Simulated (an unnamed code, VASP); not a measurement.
# How long does r²SCAN take for PtTeSe3?

The system is a periodic cell of composition PtTeSe3. A relaxation of cell and atoms at the r²SCAN+rVV10 level (10 atoms, 6×4×4 k mesh) needed 7.1 min in the unnamed code, on 4 threads of an Arm Neoverse V1.

Starting cell: 10 atoms, edges of 6.614, 6.612 and 7.517 Å, angles of 90.1°, 116.1° and 120°, 24.51 Å³ per atom. Relaxation of cell and atoms, run with the unnamed code. Further output: fields on a grid. Settings: plane waves to 500 eV with PAW; a 6×4×4 k mesh; no spin polarisation. r²SCAN+rVV10 took 7.1 min on 4 threads of an Arm Neoverse V1. Result: relaxed volume 25.08 Å³/atom, no gap.

The cell is the same as at the start above. Single point with forces, stress and fields on a grid, run with VASP 6.6.1. Settings: plane waves to 500 eV with PAW (Pt, Se, Te); a 4×4×4 k mesh; no spin polarisation; PBEsol. Result: no gap, pressure 0.0 GPa, largest force 0.015 eV/Å.

The r²SCAN+rVV10 run was launched with `dft run input.yaml --threads 4 --pin off --max-ram 4608MiB --backend cpu --events-out ev --progress --plain --runs-dir out`.

Times are wall-clock times, each measured once on a shared host, where other jobs can slow it. The unnamed code was a development build of December 2026, and later builds may differ in speed. Results belong to these settings; their convergence is not shown here.
